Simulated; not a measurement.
# Timings for C5H8BrF: HF and r²SCAN

C5H8BrF (SMILES CC(=CBr)CCF) has 15 atoms, and is taken here as neutral and with spin multiplicity 1. A run at the r²SCAN-D4/def2-SVP level (156 basis functions) finished in 2.2 s, on 4 threads of an Arm Neoverse V2. Every run below took under ten seconds.

Neighbour distances: C–Br 1.90 Å, C–F 1.37 Å, C–C 1.33 to 1.53 Å, C–H 1.08 to 1.09 Å. Single points, computed with an electronic-structure code. Each run used 4 threads of an Arm Neoverse V2.
- r²SCAN-D4 (def2-SVP, 156 functions; no search from other starts): 2.2 s; energy −2868.62004 hartree
- HF (STO-3G, 56 functions): 0.22 s; energy −2834.36451 hartree

No ratio is drawn from the two times, since the runs differ in settings.

The r²SCAN-D4/def2-SVP run was launched with `dft run input.yaml --threads 4 --pin off --max-ram 7830MiB --events-out events.jsonl --progress --plain --runs-dir runs`.

Times are wall-clock times, each measured once on a host shared with other jobs, which makes it rough. The times of the program are those of a development build of December 2026. Unless noted, its times include a search for a lower state from other starts. The results hold for the settings shown, and need not be converged.
